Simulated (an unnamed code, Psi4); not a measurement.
# C2H4N2O2 at 2 levels of theory: results, times and hardware

C2H4N2O2 has 10 atoms, and is taken here with a charge of +1 and with spin multiplicity 2. A run at the MP2/ANO-RCC-VTZP level (236 basis functions) finished in 47 s in the unnamed code, on 1 thread of an AMD EPYC 9R45 (Zen 5).

Neighbour distances: C–O 1.21 Å, C–N 1.34 Å, C–C 1.54 Å, N–H 1.00 to 1.01 Å. Single point, run with the unnamed code. Settings: ANO-RCC-VTZP (236 functions); unrestricted. MP2 (6 frozen orbitals) took 47 s on 1 thread of an AMD EPYC 9R45 (Zen 5). Result: energy −337.87983 hartree, correlation energy −1.13717 hartree.

Another geometry was used too. Neighbour distances: C–O 1.19 Å, C–N 1.33 Å, C–C 1.54 Å, N–H 0.99 Å. Single point, computed with Psi4 1.11. Settings: 6-311G** (132 functions); unrestricted; density fitting. HF result: energy −336.47242 hartree.

The MP2/ANO-RCC-VTZP run was launched with `dft run input.yaml --threads 1 --pin off --max-ram 3480MiB --events-out events.jsonl --progress --plain --runs-dir runs`.

Each time is the wall time of a single run on a shared host, where other jobs can slow it. The unnamed code was a development build of December 2026, and later builds may differ in speed. Unless noted, its times include a search for a lower state from other starts. Results belong to these settings; their convergence is not shown here.
